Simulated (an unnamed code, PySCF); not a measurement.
# C2H7ClSn at 14 levels of theory: results, times and hardware

C2H7ClSn (SMILES [CH3][SnH]([CH3])[Cl]) has 11 atoms, and is taken here as neutral and with spin multiplicity 1. A run at the CCSD(T)/def2-TZVPP level (252 basis functions) finished in 2.4 min in the unnamed code, on 4 threads of an AMD EPYC 7B13 (Zen 3).

Neighbour distances: Sn–Cl 2.35 Å, Sn–C 2.13 Å, Sn–H 1.71 Å, C–H 1.09 Å. Single points, computed with the unnamed code. Settings: core potential. Each one ran with 4 threads of an AMD EPYC 7B13 (Zen 3).

| Method | Basis | Energy (hartree) | Correlation energy (hartree) | HOMO–LUMO gap (eV) | Dipole (D) | Wall time | Notes |
| --- | --- | --- | --- | --- | --- | --- | --- |
| LDA | def2-TZVPP (252 functions) | −752.40355 | – | 5.67 | – | 1.3 s |  |
| revPBE-D4 | def2-TZVPP (252 functions) | −754.97318 | – | 5.86 | – | 1.9 s |  |
| B97M-V | def2-TZVPP (252 functions) | −754.90416 | – | 6.51 | – | 7.0 s |  |
| r²SCAN-D4 | def2-TZVPP (252 functions) | −755.01782 | – | 6.44 | 3.21 | 3.9 s | also forces |
| BHLYP-D4 | def2-TZVPP (252 functions) | −754.90411 | – | 9.92 | – | 2.8 s |  |
| HSE06-D4 | def2-TZVPP (252 functions) | −754.76119 | – | 7.21 | – | 2.9 s |  |
| PBE0-D4 | def2-TZVPP (252 functions) | −754.77652 | – | 7.98 | – | 2.8 s |  |
| B2PLYP | def2-TZVPP (252 functions) | −754.59647 | – | – | – | 5.0 s | 11 frozen orbitals |
| MP2 | def2-QZVPP (476 functions) | −753.91046 | −1.13717 | – | – | 18 s | 11 frozen orbitals |
| RPA@PBE | def2-TZVPP (252 functions) | −754.11286 | −1.40945 | – | – | 5.0 s | 11 frozen orbitals |
| CCSD(T) | def2-TZVPP (252 functions) | −753.71069 | −0.95635 | – | – | 2.4 min | 11 frozen orbitals |

On like hardware and at like settings, B2PLYP/def2-TZVPP took about 4.0 times as long as LDA/def2-TZVPP, RPA@PBE/def2-TZVPP about 4.0 times and CCSD(T)/def2-TZVPP about 120 times. No ratio to LDA/def2-TZVPP is drawn for r²SCAN-D4/def2-TZVPP or MP2/def2-QZVPP, since the runs differ in settings.

Neighbour distances: Sn–Cl 2.35 Å, Sn–C 2.13 Å, Sn–H 1.71 Å, C–H 1.09 Å. Single points with forces, run with PySCF 2.14.0. Settings: core potential. Each run used 1 thread of an Intel Xeon at 2.7 GHz.

| Method | Basis | Energy (hartree) | Correlation energy (hartree) | HOMO–LUMO gap (eV) | Dipole (D) | Notes |
| --- | --- | --- | --- | --- | --- | --- |
| TPSS | def2-SVP (107 functions) | −754.70941 | – | 6.15 | 3.10 |  |
| HF | def2-SVP (107 functions) | −752.49442 | – | 14.20 | 3.39 |  |
| PBE0 | def2-SVP (107 functions) | −754.50742 | – | 8.11 | 3.16 |  |
| MP2 | def2-SVPD (155 functions) | −753.08583 | −0.57916 | – | – | 11 frozen orbitals |

The CCSD(T)/def2-TZVPP run was launched with `dft run in.yaml --threads 4 --pin off --events-out ev --progress --plain --max-ram 10444MiB`.

Times are wall-clock times, each measured once on a host shared with other jobs, which makes it rough. The times of the unnamed code are those of a development build of December 2026. Unless noted, its times include a search for a lower state from other starts. Results belong to these settings; their convergence is not shown here.
